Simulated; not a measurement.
# NiSi2 at 10 levels of theory: results, times and hardware

NiSi2 has 3 atoms, and is taken here as neutral and with spin multiplicity 3, which need not be its ground state. A run at the RPA@PBE/def2-TZVP level (119 basis functions) took 2.6 s, on 4 threads of an Arm Neoverse V1, building on an earlier run. Every run below took under a minute.

Neighbour distances: Ni–Si 2.16 Å, Si–Si 2.23 Å. Single points, run with an electronic-structure code. Settings: unrestricted; no search from other starts. Each one ran with 4 threads of an Arm Neoverse V1.

| Method | Basis | Energy (hartree) | Correlation energy (hartree) | Wall time | Notes |
| --- | --- | --- | --- | --- | --- |
| PBE-D4 | def2-TZVP (119 functions) | −2086.78535 | – | 1.6 s | started from an earlier run |
| revPBE-D4 | def2-TZVP (119 functions) | −2087.10343 | – | 1.6 s | started from an earlier run |
| B97M-V | def2-TZVP (119 functions) | −2086.80877 | – | 6.5 s | started from an earlier run |
| r²SCAN-D4 | def2-TZVP (119 functions) | −2087.22086 | – | 5.5 s | started from an earlier run |
| HF | def2-TZVP (119 functions) | −2084.57699 | – | 14 s | started from an earlier run |
| B3LYP-D4 | 6-31G (53 functions) | −2086.97668 | – | 2.0 s |  |
| r²SCAN0-D4 | def2-TZVP (119 functions) | −2087.12723 | – | 13 s | started from an earlier run |
| ωB97X-V | def2-TZVP (119 functions) | −2086.98458 | – | 20 s | started from an earlier run |
| MP2 | def2-TZVP (119 functions) | −2085.42673 | −0.84976 | 6.5 s | 15 frozen orbitals; started from an earlier run |
| RPA@PBE | def2-TZVP (119 functions) | −2085.71154 | −1.29988 | 2.6 s | 15 frozen orbitals; started from an earlier run |

No ratio to PBE-D4/def2-TZVP is drawn for the higher levels, because of different settings or a start from an earlier run. ⟨S²⟩ of the unrestricted determinant reaches 2.77, against 2.00 for a pure spin state.

The RPA@PBE/def2-TZVP run was launched with `dft run in.yaml --threads 4 --pin off --events-out ev --progress --plain --max-ram 3916MiB`.

Each time is the wall time of a single run on a host shared with other jobs, which makes it rough. The program was a development build of December 2026, and later builds may differ in speed. The results hold for the settings shown, and need not be converged.
